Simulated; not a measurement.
The cost of calculations on Hf30GeO64

The system is a supercell of composition Hf30GeO64 with a charge of −4 per cell. A run at the HSE06 level (95 atoms, 1×1×1 k mesh) needed 24 s, on one NVIDIA H100 GPU and 4 threads of an AMD EPYC 7R13 (Zen 3). Every run below took under a minute.

Cell: 95 atoms, edges of 10.323, 10.425 and 10.705 Å, angles of 90°, 99.7° and 90°, 11.96 Å³ per atom. Single points with forces, computed with an electronic-structure code. Settings: no spin polarisation. Hardware for each run: one NVIDIA H100 GPU and 4 threads of an AMD EPYC 7R13 (Zen 3).

Method  Basis                         k mesh         Gap (eV)  Largest force (eV/Å)  Wall time
PBE     PAW (an earlier set), 420 eV  1×1×1 shifted  3.25      0.035                 3.4 s
r²SCAN  PAW (an earlier set), 500 eV  1×1×1          3.69      0.520                 3.7 s
HSE06   PAW (an earlier set), 420 eV  1×1×1          4.79      0.703                 24 s

No ratio to PBE is drawn for r²SCAN or HSE06, since the runs differ in settings.

Times are wall-clock times, each measured once on a host shared with other jobs, which makes it rough. Other jobs may have used the GPU too. The times of the program are those of a development build of December 2026. Gaps lie between the cell's highest filled and lowest empty level on the k mesh. The results hold for the settings shown, and need not be converged.
